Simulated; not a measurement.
# Be4O3: results and run times by method

Be4O3 has 7 atoms, and is taken here with a charge of +1 and with spin multiplicity 2. A run at the CCSD(T)/def2-TZVPP level (169 basis functions) took 6.0 min, on 4 threads of an Arm Neoverse V2, building on an earlier run. Every run below took under ten minutes.

Neighbour distances: Be–O 1.42 to 1.57 Å, Be–Be 2.33 to 2.37 Å. Single points, run with an electronic-structure code. Settings: no search from other starts. Each one ran with 4 threads of an Arm Neoverse V2.

| Method | Basis | Energy (hartree) | Correlation energy (hartree) | Wall time | Notes |
| --- | --- | --- | --- | --- | --- |
| PBE-D4 | def2-TZVP (169 functions) | −284.44203 | – | 2.3 s | unrestricted; started from an earlier run; also forces |
| revPBE-D4 | def2-TZVP (169 functions) | −284.72119 | – | 2.6 s | unrestricted; started from an earlier run |
| r²SCAN-D4 | def2-TZVP (169 functions) | −284.66167 | – | 4.4 s | unrestricted; started from an earlier run |
| HF | def2-TZVP (169 functions) | −283.33502 | – | 1.1 s | unrestricted; started from an earlier run |
| B3LYP | 6-31G* (98 functions) | −284.73563 | – | 1.5 s | restricted open-shell |
| HSE06-D4 | def2-TZVP (169 functions) | −284.44189 | – | 3.0 s | unrestricted; started from an earlier run |
| PBE0-D4 | def2-TZVP (169 functions) | −284.45691 | – | 2.8 s | unrestricted; started from an earlier run |
| MP2 | def2-TZVP (169 functions) | −284.26565 | −0.93062 | 1.9 s | 3 frozen orbitals; unrestricted; started from an earlier run |
| CCSD(T) | def2-TZVPP (169 functions) | −284.30804 | −0.97302 | 6.0 min | 3 frozen orbitals; unrestricted; started from an earlier run |

No ratio to PBE-D4/def2-TZVP is drawn for the higher levels, since the runs differ in settings.

The CCSD(T)/def2-TZVPP run was launched with `dft run in.yaml --threads 4 --pin off --events-out ev --progress --plain --max-ram 4787MiB`.

Times are wall-clock times, each measured once on a host shared with other jobs, which makes it rough. The program was a development build of December 2026, and later builds may differ in speed. The results hold for the settings shown, and need not be converged.
